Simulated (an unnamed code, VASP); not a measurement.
# How long does HSE06 take for Al31SiP32?

The system is a supercell of composition Al31SiP32 with a charge of −1 per cell. A run at the HSE06 level (64 atoms, 1×1×1 shifted k mesh) took 11 s in the unnamed code, on one NVIDIA GB200 GPU and 8 threads of an Arm Neoverse V2.

Cell: 64 atoms, edges of 10.940 Å, angles of 90°, 20.46 Å³ per atom. Single point with forces, populations and analysis of states, run with the unnamed code. Settings: plane waves to 420 eV with PAW; a 1×1×1 shifted k mesh; no spin polarisation; symmetry off. HSE06 took 11 s on one NVIDIA GB200 GPU and 8 threads of an Arm Neoverse V2. Result: largest force 0.034 eV/Å.

At one k point in this cell, the results of HSE06 may be off.

The cell is the same as above. Single point with forces and stress, run with VASP 6.6.1. Settings: plane waves to 400 eV with PAW (Al, P, Si); a 1×1×1 shifted k mesh; no spin polarisation; symmetry off; PBEsol with 1 MPI rank on an Intel Xeon 6975P-C (Granite Rapids). Result: largest force 0.392 eV/Å.

A busy host probably lengthened the run of PBEsol.

The HSE06 run was launched with `dft run in.yaml --threads 8 --pin off --max-ram 118750MiB --runs-dir r --events-out ev --progress --plain --backend cuda --devices 0, --max-vram 170GiB`.

Each time is the wall time of a single run on a host shared with other jobs, which makes it rough. Other jobs may have used the GPU too. The times of the unnamed code are those of a development build of December 2026. Results belong to these settings; their convergence is not shown here.
